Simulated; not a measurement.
# SnOClF2: results and run times by method

SnOClF2 has 5 atoms, and is taken here as neutral and with spin multiplicity 2. A run at the CCSD(T)/def2-SVP level (86 basis functions) finished in 33 s, on 1 thread of an Intel Xeon 6975P-C (Granite Rapids). Every run below took under a minute.

Neighbour distances: Sn–Cl 2.32 Å, Sn–F 1.92 Å, Sn–O 2.01 Å. Single points, run with an electronic-structure code. Settings: def2-SVP (86 functions); unrestricted; core potential. Each run used 1 thread of an Intel Xeon 6975P-C (Granite Rapids).

| Method | Energy (hartree) | Correlation energy (hartree) | Wall time | Notes |
| --- | --- | --- | --- | --- |
| PBE | −948.59822 | – | 11 s |  |
| r²SCAN | −948.98787 | – | 22 s |  |
| HF | −946.25523 | – | 8.1 s |  |
| B3LYP | −949.12993 | – | 9.3 s |  |
| PBE0-D4 | −948.64004 | – | 11 s |  |
| ωB97M-V | −948.91374 | – | 45 s |  |
| MP2 | −947.00643 | −0.75120 | 8.7 s | 12 frozen orbitals |
| CCSD(T) | −947.04717 | −0.79194 | 33 s | 12 frozen orbitals |

No ratio to PBE is drawn for the higher levels, since the runs differ in settings. MP2 gives 95 % of the correlation energy of CCSD(T).

The CCSD(T) run was launched with `dft run in.yaml --threads 1 --pin off --max-ram 3480MiB --events-out events.jsonl --progress --plain --runs-dir runs`.

Times are wall-clock times, each measured once on a host shared with other jobs, which makes it rough. The program was a development build of December 2026, and later builds may differ in speed. Unless noted, its times include a search for a lower state from other starts. The results hold for the settings shown, and need not be converged.
